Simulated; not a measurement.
# The cost of calculations on KHS

KHS has 3 atoms, and is taken here with a charge of +1 and with spin multiplicity 2. A run at the CCSD(T)/def2-QZVPP level (170 basis functions) finished in 8.0 s, on one NVIDIA H100 GPU and 2 threads of an AMD EPYC 7R13 (Zen 3).

Neighbour distances: K–S 2.83 Å, S–H 1.34 Å. Single points, run with an electronic-structure code. Settings: unrestricted.

| Method | Basis | Energy (hartree) | Correlation energy (hartree) | Wall time | Hardware | Notes |
| --- | --- | --- | --- | --- | --- | --- |
| PBE-D4 | def2-TZVPP (89 functions) | −998.11436 | – | 3.6 s | 2 threads, AMD EPYC 7R13 (Zen 3) |  |
| r²SCAN-D4 | def2-TZVPP (89 functions) | −998.44543 | – | 11 s | 2 threads, AMD EPYC 7R13 (Zen 3) |  |
| B3LYP-D4 | def2-TZVPP (89 functions) | −998.54251 | – | 4.0 s | 2 threads, AMD EPYC 7R13 (Zen 3) |  |
| PBE0-D4 | def2-TZVPP (89 functions) | −998.19894 | – | 4.3 s | 2 threads, AMD EPYC 7R13 (Zen 3) |  |
| ωB97M-V | def2-TZVPP (89 functions) | −998.45754 | – | 15 s | 2 threads, AMD EPYC 7R13 (Zen 3) |  |
| B2PLYP | def2-TZVPP (89 functions) | −998.23341 | – | 4.3 s | 2 threads, AMD EPYC 7R13 (Zen 3) | 10 frozen orbitals |
| CCSD(T) | def2-TZVPP (89 functions) | −997.45625 | −0.35070 | 8.5 s | 2 threads, AMD EPYC 7R13 (Zen 3) | 10 frozen orbitals |
| CCSD(T) | def2-QZVPP (170 functions) | −997.55345 | −0.42442 | 8.0 s | 1 × NVIDIA H100 + 2 threads, AMD EPYC 7R13 (Zen 3) | 10 frozen orbitals |

No ratio to PBE-D4/def2-TZVPP is drawn for the higher levels, because of different hardware or settings or searches for a lower state. A busy host probably lengthened the runs of CCSD(T)/def2-TZVPP and CCSD(T)/def2-QZVPP.

The CCSD(T)/def2-QZVPP run was launched with `dft run in.yaml --threads 2 --pin off --events-out ev --progress --plain --max-ram 32768MiB --backend cuda --devices 0, --max-vram 18GiB`.

Times are wall-clock times, each measured once on a host shared with other jobs, which makes it rough. Other jobs may have used the GPU too. The program was a development build of December 2026, and later builds may differ in speed. Unless noted, its times include a search for a lower state from other starts. Results belong to these settings; their convergence is not shown here.
